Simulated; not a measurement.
C3H8FGeN: results and run times by method

C3H8FGeN (SMILES [NH2][GeH]1[CH2]C(F)[CH2]1) has 14 atoms, and is taken here as neutral and with spin multiplicity 1. A run at the r²SCAN-D4/def2-SVP level (142 basis functions) needed 2.2 s, on 4 threads of an Arm Neoverse V1.

Neighbour distances include: Ge–N 1.81 Å, Ge–C 2.00 to 2.02 Å, C–F 1.39 Å, C–C 1.53 Å. Single points, computed with an electronic-structure code. Each one ran with 4 threads of an Arm Neoverse V1.

Method     Basis                     Energy (hartree)  Wall time  Notes
r²SCAN-D4  def2-SVP (142 functions)  −2350.10018       2.2 s      no search from other starts
HF         STO-3G (51 functions)     −2320.42176       0.24 s

No cost ratio is given, since the runs differ in settings.

The r²SCAN-D4/def2-SVP run was launched with:
    dft run input.yaml --threads 4 --pin off --max-ram 7830MiB --events-out events.jsonl --progress --plain --runs-dir runs

Each time is the wall time of a single run on a shared host, where other jobs can slow it. The program was a development build of December 2026, and later builds may differ in speed. Unless noted, its times include a search for a lower state from other starts. The results hold for the settings shown, and need not be converged.
